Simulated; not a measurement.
# What HF and r²SCAN cost for AgB2GeH

AgB2GeH (SMILES [Ag][Ge]1=[B][BH]1) has 5 atoms, and is taken here as neutral and with spin multiplicity 1. A run at the r²SCAN-D4/def2-SVP level (96 basis functions) took 6.9 s, on 2 threads of an AMD EPYC (Zen 3). Every run below took under ten seconds.

Neighbour distances: Ag–Ge 2.43 Å, B–Ge 1.84 to 2.22 Å, B–B 1.50 Å, B–H 1.16 Å. Single points, computed with an electronic-structure code. Each run used 2 threads of an AMD EPYC (Zen 3).
- r²SCAN-D4 (def2-SVP, 96 functions; no search from other starts; core potential): 6.9 s; energy −2273.87412 hartree
- HF (STO-3G, 56 functions): 7.0 s; energy −7247.43684 hartree

No ratio is drawn from the two times, since the runs differ in settings.

The r²SCAN-D4/def2-SVP run was launched with `dft run input.yaml --threads 2 --pin off --max-ram 4350MiB --events-out events.jsonl --progress --plain --runs-dir runs`.

Each time is the wall time of a single run on a shared host, where other jobs can slow it. The times of the program are those of a development build of December 2026. Unless noted, its times include a search for a lower state from other starts. Results belong to these settings; their convergence is not shown here.
